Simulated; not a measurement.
Cd2S2 at 3 levels of theory: results, times and hardware

Cd2S2 has 4 atoms, and is taken here with a charge of −1 and with spin multiplicity 2. A run at the PBE0-D4/def2-TZVPD level (172 basis functions) took 11 s, on 2 threads of an Arm Neoverse V2, building on an earlier run.

Neighbour distances: Cd–Cd 2.77 Å, Cd–S 2.46 Å. Single points, run with an electronic-structure code. Settings: def2-TZVPD (172 functions); unrestricted; no search from other starts; core potential; started from an earlier run. Each run used 2 threads of an Arm Neoverse V2.

Method     Energy (hartree)  Wall time
PBE-D4     −1131.75187       7.0 s
r²SCAN-D4  −1132.14061       19 s
PBE0-D4    −1131.78554       11 s

No ratio to PBE-D4 is drawn for r²SCAN-D4 or PBE0-D4, because of a start from an earlier run. The highest filled level lies above zero in at least one run, where the extra charge is then held only by the finite basis.

The PBE0-D4 run was launched with:
    dft run in.yaml --threads 2 --pin off --events-out ev --progress --plain --max-ram 4352MiB

Times are wall-clock times, each measured once on a host shared with other jobs, which makes it rough. The program was a development build of December 2026, and later builds may differ in speed. Results belong to these settings; their convergence is not shown here.
